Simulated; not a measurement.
The cost of calculations on C4H3F

C4H3F (SMILES C=C=C=CF) has 8 atoms, and is taken here as neutral and with spin multiplicity 1. A run at the CCSD(T)/def2-TZVPP level (197 basis functions) finished in 80 s, on 2 threads of an Arm Neoverse V2. Every run below took under five minutes.

Neighbour distances: C–F 1.34 Å, C–C 1.26 to 1.31 Å, C–H 1.08 Å. Single points, run with an electronic-structure code. Hardware for each run: 2 threads of an Arm Neoverse V2.

Method        Basis                       Energy (hartree)  Correlation energy (hartree)  HOMO–LUMO gap (eV)  Dipole (D)  Wall time  Notes
BLYP-D4       def2-TZVPP (197 functions)  −254.02032        –                             3.55                –           1.9 s
revPBE-D4     def2-TZVPP (197 functions)  −254.01276        –                             3.58                –           1.7 s
B97M-V        def2-TZVPP (197 functions)  −254.03632        –                             3.95                –           8.5 s
r²SCAN-D4     def2-TZVPP (197 functions)  −253.93220        –                             3.86                1.41        4.0 s      also forces
CAM-B3LYP-D4  def2-TZVPP (197 functions)  −253.95509        –                             7.72                –           2.6 s
HSE06-D4      def2-TZVPP (197 functions)  −253.76780        –                             4.68                –           2.3 s
PBE0-D4       def2-TZVPP (197 functions)  −253.78028        –                             5.44                –           2.2 s
B2PLYP        def2-TZVPP (197 functions)  −253.87322        –                             –                   –           4.9 s      5 frozen orbitals
MP2           def2-QZVPP (375 functions)  −253.57397        −0.92329                      –                   –           19 s       5 frozen orbitals
RPA@PBE       def2-TZVPP (197 functions)  −253.94203        −1.35756                      –                   –           4.7 s      5 frozen orbitals
CCSD(T)       def2-TZVPP (197 functions)  −253.56432        −0.92433                      –                   –           80 s       5 frozen orbitals

With matching settings and hardware, B2PLYP/def2-TZVPP took about 2.6 times as long as BLYP-D4/def2-TZVPP, RPA@PBE/def2-TZVPP about 2.5 times and CCSD(T)/def2-TZVPP about 43 times. No ratio to BLYP-D4/def2-TZVPP is drawn for r²SCAN-D4/def2-TZVPP or MP2/def2-QZVPP, since the runs differ in settings.

The CCSD(T)/def2-TZVPP run was launched with:
    dft run in.yaml --threads 2 --pin off --events-out ev --progress --plain --max-ram 4352MiB

Each time is the wall time of a single run on a host shared with other jobs, which makes it rough. The program was a development build of December 2026, and later builds may differ in speed. Unless noted, its times include a search for a lower state from other starts. The results hold for the settings shown, and need not be converged.
